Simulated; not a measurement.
# The cost of calculations on ReP2

The system is a crystal of composition ReP2. A run at the r²SCAN level (3 atoms, 12×12×8 k mesh) finished in 20 s, on 1 thread of an Arm Neoverse V1.

Cell: 3 atoms, space group P-6m2, edges of 3.487, 3.487 and 4.883 Å, angles of 90°, 90° and 120°, 17.14 Å³ per atom. Single points with forces and stress, run with an electronic-structure code. Settings: a 12×12×8 k mesh; no spin polarisation. Hardware for each run: 1 thread of an Arm Neoverse V1.
- PBE (plane waves to 420 eV with PAW; also bands on a path, DOS, Bader charges, populations and fields on a grid): 53 s; no gap, pressure 0.0 GPa, largest force 0.006 eV/Å
- r²SCAN (plane waves to 500 eV with PAW): 20 s; no gap, pressure −2.9 GPa, largest force 0.200 eV/Å

No cost ratio is given, since the runs differ in settings.

The r²SCAN run was launched with `dft run input.yaml --threads 1 --pin off --max-ram 2560MiB --backend cpu --events-out ev --progress --plain --runs-dir out`.

Times are wall-clock times, each measured once on a host shared with other jobs, which makes it rough. The program was a development build of December 2026, and later builds may differ in speed. Results belong to these settings; their convergence is not shown here.
